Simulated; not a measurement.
# C4N4O4Si: results and run times by method

C4N4O4Si has 13 atoms, and is taken here as neutral and with spin multiplicity 3, which need not be its ground state. A run at the PBE0-D4/def2-TZVP level (409 basis functions) took 6.0 s, on one NVIDIA H100 GPU and 2 threads of an AMD EPYC 7R13 (Zen 3). Every run below took under a minute.

Neighbour distances: Si–N 1.70 Å, C–O 1.17 Å, C–N 1.20 Å. Single points, run with an electronic-structure code. Settings: def2-TZVP (409 functions); unrestricted; no search from other starts; density fitting. Each run used one NVIDIA H100 GPU and 2 threads of an AMD EPYC 7R13 (Zen 3).
- PBE-D4 (started from an earlier run): 4.5 s; energy −961.26026 hartree
- r²SCAN-D4 (started from an earlier run): 10 s; energy −961.74431 hartree
- PBE0-D4: 6.0 s; energy −961.23202 hartree

No ratio to PBE-D4 is drawn for r²SCAN-D4 or PBE0-D4, because of different settings or a start from an earlier run.

The PBE0-D4 run was launched with `dft run in.yaml --threads 2 --pin off --events-out ev --progress --plain --max-ram 31744MiB --backend cuda --devices 0, --max-vram 18GiB`.

Each time is the wall time of a single run on a shared host, where other jobs can slow it. Other jobs may have used the GPU too. The program was a development build of December 2026, and later builds may differ in speed. The results hold for the settings shown, and need not be converged.
